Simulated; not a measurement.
The cost of calculations on GaSO

GaSO (SMILES [O]1[S][Ga]1) has 3 atoms, and is taken here as neutral and with spin multiplicity 2. A run at the CCSD(T)/def2-TZVPP level (121 basis functions) finished in 4.0 min, on 2 threads of an Intel Xeon Platinum 8259CL (Cascade Lake). Every run below took under five minutes.

Neighbour distances: Ga–S 2.59 Å, Ga–O 1.96 Å, S–O 1.68 Å. The geometry need not be a minimum. Single points with forces, computed with an electronic-structure code. Settings: def2-TZVPP (121 functions); unrestricted. Hardware for each run: 2 threads of an Intel Xeon Platinum 8259CL (Cascade Lake).

Method     Energy (hartree)  Correlation energy (hartree)  Dipole (D)  Wall time  Notes
PBE-D4     −2397.78169       –                             1.61        5.0 s
r²SCAN-D4  −2398.23170       –                             1.57        11 s
PBE0-D4    −2397.83463       –                             1.77        5.5 s
ωB97M-V    −2398.16506       –                             1.88        21 s
CCSD(T)    −2396.31170       −0.63482                      –           4.0 min    15 frozen orbitals

No ratio to PBE-D4 is drawn for the higher levels, because of different settings or searches for a lower state.

The CCSD(T) run was launched with:
    dft run in.yaml --threads 2 --pin off --events-out ev --progress --plain --max-ram 3481MiB

Each time is the wall time of a single run on a host shared with other jobs, which makes it rough. The times of the program are those of a development build of December 2026. Unless noted, its times include a search for a lower state from other starts. Results belong to these settings; their convergence is not shown here.
